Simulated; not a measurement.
# Timings for SiNCl: PBE, CCSDT(Q) and more

SiNCl has 3 atoms, and is taken here as neutral and with spin multiplicity 1. A run at the CCSDT(Q)/cc-pVTZ level (98 basis functions) took 18 s, on one NVIDIA H100 GPU and 2 threads of an AMD EPYC 7R13 (Zen 3). Every run below took under a minute.

Neighbour distances: Si–Cl 2.01 Å, Si–N 1.56 Å. Single points, run with an electronic-structure code.

| Method | Basis | Energy (hartree) | Correlation energy (hartree) | Dipole (D) | Wall time | Hardware | Notes |
| --- | --- | --- | --- | --- | --- | --- | --- |
| PBE | cc-pVDZ (50 functions) | −803.97878 | – | – | 2.2 s | 1 thread, Intel Xeon at 2.5 GHz | unrestricted |
| revPBE | cc-pVDZ (50 functions) | −804.21769 | – | – | 2.3 s | 1 thread, Intel Xeon at 2.5 GHz | unrestricted |
| B97M-V | cc-pVDZ (50 functions) | −804.16595 | – | – | 9.0 s | 1 thread, Intel Xeon at 2.5 GHz | unrestricted |
| r²SCAN | cc-pVDZ (50 functions) | −804.28100 | – | 3.58 | 6.5 s | 1 thread, Intel Xeon at 2.5 GHz | unrestricted; also forces |
| HF | cc-pVDZ (50 functions) | −802.78243 | – | – | 11 s | 1 thread, Intel Xeon at 2.5 GHz | unrestricted |
| B3LYP | cc-pVDZ (50 functions) | −804.39239 | – | – | 4.3 s | 1 thread, Intel Xeon at 2.5 GHz | unrestricted |
| PBE0 | cc-pVDZ (50 functions) | −804.02297 | – | 3.72 | 5.5 s | 1 thread, Intel Xeon at 2.5 GHz | unrestricted; also forces |
| ωB97M-V | cc-pVDZ (50 functions) | −804.30605 | – | 3.84 | 12 s | 1 thread, Intel Xeon at 2.5 GHz | unrestricted; also forces |
| B2PLYP | cc-pVDZ (50 functions) | −804.05663 | – | – | 21 s | 1 thread, Intel Xeon at 2.5 GHz | 11 frozen orbitals; unrestricted |
| MP2 | cc-pVDZ (50 functions) | −803.14774 | −0.36531 | – | 6.0 s | 1 thread, Intel Xeon at 2.5 GHz | no frozen orbitals; unrestricted |
| RPA@PBE | cc-pVDZ (50 functions) | −803.37315 | −0.64190 | – | 3.0 s | 1 thread, Intel Xeon at 2.5 GHz | 11 frozen orbitals; unrestricted |
| CCSD(T) | cc-pVDZ (50 functions) | −803.21867 | −0.45322 | – | 6.0 s | 1 thread, Intel Xeon at 2.5 GHz | 11 frozen orbitals; also forces |
| CCSD(T) | def2-QZVPP (197 functions) | −803.44045 | −0.60742 | – | 49 s | 1 thread, Arm Neoverse N1 | 11 frozen orbitals |
| CCSDT | 6-31G (35 functions) | −802.90791 | −0.28056 | – | 22 s | 1 thread, Intel Xeon at 2.5 GHz | no frozen orbitals |
| CCSDT(Q) | cc-pVDZ (50 functions) | −803.22278 | −0.45733 | – | 30 s | 1 thread, Intel Xeon at 2.5 GHz | 11 frozen orbitals |
| CCSDT(Q) | cc-pVTZ (98 functions) | −803.38861 | −0.57230 | – | 18 s | 1 × NVIDIA H100 + 2 threads, AMD EPYC 7R13 (Zen 3) | 11 frozen orbitals |

No ratio to PBE/cc-pVDZ is drawn for the higher levels, because of different hardware or settings or searches for a lower state. ⟨S²⟩ of the unrestricted determinant reaches 0.98, against 0.00 for a pure spin state. CCSDT(Q)/cc-pVDZ lies 4.11 millihartree below CCSD(T)/cc-pVDZ. A busy host probably lengthened the run of CCSDT(Q)/cc-pVTZ.

Another geometry was used too. Neighbour distances: Si–Cl 2.02 Å, Si–N 1.60 Å. The geometry need not be a minimum. Single points, run with an electronic-structure code. Hardware for each run: 1 thread of an Intel Xeon at 2.5 GHz.

| Method | Basis | Energy (hartree) | Wall time | Notes |
| --- | --- | --- | --- | --- |
| PBE | cc-pVDZ (50 functions) | −803.98044 | 3.3 s | unrestricted |
| full CI | STO-3G (23 functions) | −793.98699 | 2.6 s | 11 frozen orbitals; density fitting; also forces |

No cost ratio is given, since the runs differ in settings.

The CCSDT(Q)/cc-pVTZ run was launched with `dft run in.yaml --threads 2 --pin off --events-out ev --progress --plain --max-ram 24576MiB --backend cuda --devices 0, --max-vram 18GiB`.

Times are wall-clock times, each measured once on a shared host, where other jobs can slow it. Other jobs may have used the GPU too. The program was a development build of December 2026, and later builds may differ in speed. Unless noted, its times include a search for a lower state from other starts. The results hold for the settings shown, and need not be converged.
